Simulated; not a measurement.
# CH3AuOSi: results and run times by method

CH3AuOSi has 7 atoms, and is taken here as neutral and with spin multiplicity 3, which need not be its ground state. A run at the PBE0-D4/def2-TZVP level (157 basis functions) took 5.5 s, on 4 threads of an Intel Xeon Platinum 8488C (Sapphire Rapids). Every run below took under ten seconds.

Neighbour distances: Au–Si 2.40 Å, Au–C 2.02 Å, C–O 1.15 Å, Si–H 1.51 Å. Single points, run with an electronic-structure code. Settings: def2-TZVP (157 functions); unrestricted; no search from other starts; core potential. Each run used 4 threads of an Intel Xeon Platinum 8488C (Sapphire Rapids).

| Method | Energy (hartree) | Wall time | Notes |
| --- | --- | --- | --- |
| PBE-D4 | −540.07960 | 3.4 s | started from an earlier run |
| r²SCAN-D4 | −540.28326 | 6.0 s | started from an earlier run |
| PBE0-D4 | −540.05225 | 5.5 s |  |

No ratio to PBE-D4 is drawn for r²SCAN-D4 or PBE0-D4, because of different settings or a start from an earlier run.

The PBE0-D4 run was launched with `dft run in.yaml --threads 4 --pin off --events-out ev --progress --plain --max-ram 3916MiB`.

Each time is the wall time of a single run on a shared host, where other jobs can slow it. The program was a development build of December 2026, and later builds may differ in speed. The results hold for the settings shown, and need not be converged.
